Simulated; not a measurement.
# How long does r²SCAN take for SrIr2B2?

The system is a crystal of composition SrIr2B2. A relaxation of cell and atoms at the r²SCAN level (10 atoms, 5×5×5 k mesh) finished in 21 s, on 4 threads of an AMD EPYC 9R45 (Zen 5). Every run below took under ten minutes.

Starting cell: 10 atoms, space group Fddd, edges of 7.131, 6.150 and 5.585 Å, angles of 74.7°, 56.3° and 49°, 15.19 Å³ per atom. Relaxations of cell and atoms, computed with an electronic-structure code. Settings: no spin polarisation.

| Method | Basis | k mesh | Relaxed volume (Å³/atom) | Gap (eV) | Wall time | Hardware | Notes |
| --- | --- | --- | --- | --- | --- | --- | --- |
| PBE | PAW, 420 eV | 8×8×8 | 15.49 | none | 5.5 min | 1 thread, Arm Neoverse V1 | also fields on a grid |
| r²SCAN | PAW (an earlier set), 500 eV | 5×5×5 | 15.29 | none | 21 s | 4 threads, AMD EPYC 9R45 (Zen 5) |  |

No ratio is drawn from the two times, since the runs differ in hardware and settings.

The r²SCAN run was launched with `dft run input.yaml --threads 4 --pin off --max-ram 10240MiB --backend cpu --events-out ev --progress --plain --runs-dir out`.

Each time is the wall time of a single run on a shared host, where other jobs can slow it. The times of the program are those of a development build of December 2026. Results belong to these settings; their convergence is not shown here.
